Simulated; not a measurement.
# KAlSe2 at 6 levels of theory: results, times and hardware

The system is a crystal of composition KAlSe2. A run at the G₀W₀@PBE level (4 atoms, 4×4×4 k mesh) took 13 min, on 2 threads of an Intel Xeon 6975P-C (Granite Rapids).

Cell: 4 atoms, space group R-3m, edges of 7.858 Å, angles of 28.1°, 23.83 Å³ per atom. Single points, computed with an electronic-structure code. Settings: no spin polarisation. Each run used 2 threads of an Intel Xeon 6975P-C (Granite Rapids).

| Method | Basis | k mesh | Gap (eV) | Pressure (GPa) | Largest force (eV/Å) | Wall time | Notes |
| --- | --- | --- | --- | --- | --- | --- | --- |
| PBE | PAW, 420 eV | 8×8×8 | 1.88 | 1.2 | 0.070 | 3.5 s | also forces, stress and bands on a path |
| r²SCAN | PAW, 500 eV | 8×8×8 | 2.37 | 0.0 | 0.000 | 8.8 s | also forces, stress, bands on a path and fields on a grid |
| G₀W₀@HSE06 | PAW, 420 eV | 4×4×4 | 3.55 | – | – | 5.9 min | 358 empty bands; screening to 140 eV; contour deformation |
| G₀W₀@LDA | PAW, 420 eV | 4×4×4 | 3.05 | – | – | 3.2 min | 358 empty bands; screening to 140 eV; contour deformation |
| G₀W₀@PBE | PAW, 420 eV | 4×4×4 | 3.21 | – | – | 13 min | 658 empty bands; screening to 210 eV; contour deformation |
| G₀W₀@PBE | PAW, 420 eV | 6×6×6 | 2.92 | – | – | 8.4 min | 154 empty bands; screening to 80 eV; contour deformation |

No ratio to PBE is drawn for the higher levels, since the runs differ in settings. The 3.55 eV of G₀W₀@HSE06 is a quasiparticle gap; its starting point has 2.82 eV.

Starting cell: 4 atoms, space group R-3m, edges of 7.921 Å, angles of 28.2°, 24.43 Å³ per atom. Relaxations of cell and atoms, computed with an electronic-structure code. Settings: an 8×8×8 k mesh; no spin polarisation. Each one ran with 2 threads of an Intel Xeon 6975P-C (Granite Rapids).

| Method | Basis | Relaxed volume (Å³/atom) | Gap (eV) | Wall time |
| --- | --- | --- | --- | --- |
| PBEsol | PAW, 420 eV | 23.40 | 1.82 | 13 s |
| r²SCAN | PAW, 500 eV | 23.83 | 2.37 | 24 s |

No cost ratio is given, since the runs differ in settings.

The G₀W₀@PBE (4×4×4 mesh) run was launched with `dft run input.yaml --threads 2 --pin off --max-ram 3686MiB --backend cpu --events-out ev --progress --plain --runs-dir out`.

Each time is the wall time of a single run on a host shared with other jobs, which makes it rough. The program was a development build of December 2026, and later builds may differ in speed. Gaps are read on the k mesh, which can miss the band edges. The results hold for the settings shown, and need not be converged.
